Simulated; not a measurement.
# As2S3: results and run times by method

As2S3 has 5 atoms, and is taken here as neutral and with spin multiplicity 1. A run at the CCSD(T)/def2-TZVP level (207 basis functions) finished in 2.1 min, on 4 threads of an Arm Neoverse V1, building on an earlier run. Every run below took under five minutes.

Neighbour distances: As–S 2.02 to 2.54 Å. Single points, run with an electronic-structure code. Settings: def2-TZVP (207 functions); no search from other starts; started from an earlier run. Each run used 4 threads of an Arm Neoverse V1.

| Method | Energy (hartree) | Correlation energy (hartree) | HOMO–LUMO gap (eV) | Dipole (D) | Wall time | Notes |
| --- | --- | --- | --- | --- | --- | --- |
| PBE-D4 | −5665.30373 | – | 1.39 | 2.61 | 2.7 s | also forces |
| r²SCAN-D4 | −5666.35991 | – | 1.52 | – | 6.0 s |  |
| CAM-B3LYP-D4 | −5666.71104 | – | 4.96 | – | 6.0 s |  |
| PBE0-D4 | −5665.49980 | – | 2.90 | – | 6.0 s |  |
| r²SCANh-D4 | −5666.33600 | – | 2.10 | – | 8.5 s |  |
| CCSD(T) | −5662.18590 | −1.11386 | – | – | 2.1 min | 33 frozen orbitals |

No ratio to PBE-D4 is drawn for the higher levels, since the runs differ in settings.

The CCSD(T) run was launched with `dft run in.yaml --threads 4 --pin off --events-out ev --progress --plain --max-ram 4787MiB`.

Each time is the wall time of a single run on a shared host, where other jobs can slow it. The times of the program are those of a development build of December 2026. Results belong to these settings; their convergence is not shown here.
